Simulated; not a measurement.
# Si10H2S2: results and run times by method

The system is a slab of composition Si10H2S2. A run at the HSE06 level (14 atoms, 6×6×1 k mesh) took 5.9 min, on 2 threads of an Intel Xeon 6975P-C (Granite Rapids).

Cell: 14 atoms, edges of 3.868, 3.868 and 32.121 Å, angles of 90°, 90° and 120°. Single points with fields on a grid, run with an electronic-structure code. Settings: plane waves to 420 eV with PAW (an earlier set); no spin polarisation. Each one ran with 2 threads of an Intel Xeon 6975P-C (Granite Rapids).

| Method | k mesh | Gap (eV) | Wall time | Notes |
| --- | --- | --- | --- | --- |
| PBE | 12×12×1 | 0.68 | 41 s | also forces |
| HSE06 | 6×6×1 | 1.30 | 5.9 min |  |

No ratio is drawn from the two times, since the runs differ in settings.

Another structure of this composition, at the start: 14 atoms, edges of 3.844, 3.844 and 32.037 Å, angles of 90°, 90° and 120°. Relaxation of the atoms, computed with an electronic-structure code. Settings: plane waves to 500 eV with PAW; a 12×12×1 k mesh; no spin polarisation. r²SCAN+rVV10 took 20 min on 2 threads of an Intel Xeon Platinum 8488C (Sapphire Rapids). Result: gap 0.81 eV.

The HSE06 run was launched with `dft run input.yaml --threads 2 --pin off --max-ram 5120MiB --backend cpu --events-out ev --progress --plain --runs-dir out`.

Times are wall-clock times, each measured once on a shared host, where other jobs can slow it. The times of the program are those of a development build of December 2026. Gaps lie between the cell's highest filled and lowest empty level on the k mesh. Results belong to these settings; their convergence is not shown here.
